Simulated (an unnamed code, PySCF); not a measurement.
# InSiH3OCl2 at 14 levels of theory: results, times and hardware

InSiH3OCl2 (SMILES [SiH3][O][In]([Cl])[Cl]) has 8 atoms, and is taken here as neutral and with spin multiplicity 1. A run at the CCSD(T)/def2-TZVPP level (249 basis functions) needed 3.8 min in the unnamed code, on 4 threads of an Arm Neoverse V2.

Neighbour distances: In–Cl 2.29 to 2.30 Å, In–O 1.95 Å, Si–O 1.64 Å, Si–H 1.49 Å. Single points, computed with the unnamed code. Settings: core potential. Hardware for each run: 4 threads of an Arm Neoverse V2.

| Method | Basis | Energy (hartree) | Correlation energy (hartree) | HOMO–LUMO gap (eV) | Dipole (D) | Wall time | Notes |
| --- | --- | --- | --- | --- | --- | --- | --- |
| LDA | def2-TZVPP (249 functions) | −1472.27232 | – | 3.54 | – | 1.5 s |  |
| BLYP-D4 | def2-TZVPP (249 functions) | −1477.22999 | – | 3.72 | – | 2.7 s |  |
| B97M-V | def2-TZVPP (249 functions) | −1476.95277 | – | 4.31 | – | 11 s |  |
| r²SCAN-D4 | def2-TZVPP (249 functions) | −1477.23424 | – | 4.31 | 0.29 | 6.5 s | also forces |
| CAM-B3LYP-D4 | def2-TZVPP (249 functions) | −1477.28155 | – | 8.46 | – | 4.8 s |  |
| HSE06-D4 | def2-TZVPP (249 functions) | −1476.75436 | – | 5.29 | – | 4.6 s |  |
| PBE0-D4 | def2-TZVPP (249 functions) | −1476.78127 | – | 6.07 | – | 4.2 s |  |
| B2PLYP | def2-TZVPP (249 functions) | −1476.64472 | – | – | – | 7.0 s | 20 frozen orbitals |
| MP2 | def2-QZVPP (439 functions) | −1475.30519 | −1.26504 | – | – | 19 s | 20 frozen orbitals |
| RPA@PBE | def2-TZVPP (249 functions) | −1475.51623 | −1.59866 | – | – | 7.0 s | 20 frozen orbitals |
| CCSD(T) | def2-TZVPP (249 functions) | −1475.08846 | −1.08891 | – | – | 3.8 min | 20 frozen orbitals |

At the same numerical settings on the same kind of machine, B2PLYP/def2-TZVPP took about 4.7 times as long as LDA/def2-TZVPP, RPA@PBE/def2-TZVPP about 4.7 times and CCSD(T)/def2-TZVPP about 150 times. No ratio to LDA/def2-TZVPP is drawn for r²SCAN-D4/def2-TZVPP or MP2/def2-QZVPP, since the runs differ in settings.

Another geometry was used too. Neighbour distances: In–Cl 2.29 to 2.30 Å, In–O 1.95 Å, Si–O 1.64 Å, Si–H 1.48 to 1.49 Å. Single points, computed with PySCF 2.14.0. Settings: density fitting; core potential. Each run used 2 threads of an Intel Xeon Platinum 8488C (Sapphire Rapids).

| Method | Basis | Energy (hartree) | Correlation energy (hartree) | HOMO–LUMO gap (eV) | Dipole (D) | Notes |
| --- | --- | --- | --- | --- | --- | --- |
| PBE-D4 | def2-TZVPP (249 functions) | −1476.67817 | – | 3.76 | 0.21 |  |
| r²SCAN-D4 | def2-TZVPP (249 functions) | −1477.23457 | – | 4.31 | 0.24 |  |
| ωB97M-V | def2-TZVPP (249 functions) | −1477.14302 | – | 10.33 | 0.17 |  |
| PBE-QIDH | def2-TZVPP (249 functions) | −1476.31492 | – | – | – | 20 frozen orbitals |
| MP2 | def2-TZVPP (249 functions) | −1475.00677 | −1.00743 | – | – | 20 frozen orbitals |
| CCSD(T) | def2-SVP (109 functions) | −1474.15925 | −0.68994 | – | – | 20 frozen orbitals |

The CCSD(T)/def2-TZVPP run was launched with `dft run in.yaml --threads 4 --pin off --events-out ev --progress --plain --max-ram 10444MiB`.

Each time is the wall time of a single run on a host shared with other jobs, which makes it rough. The unnamed code was a development build of December 2026, and later builds may differ in speed. Unless noted, its times include a search for a lower state from other starts. The results hold for the settings shown, and need not be converged.
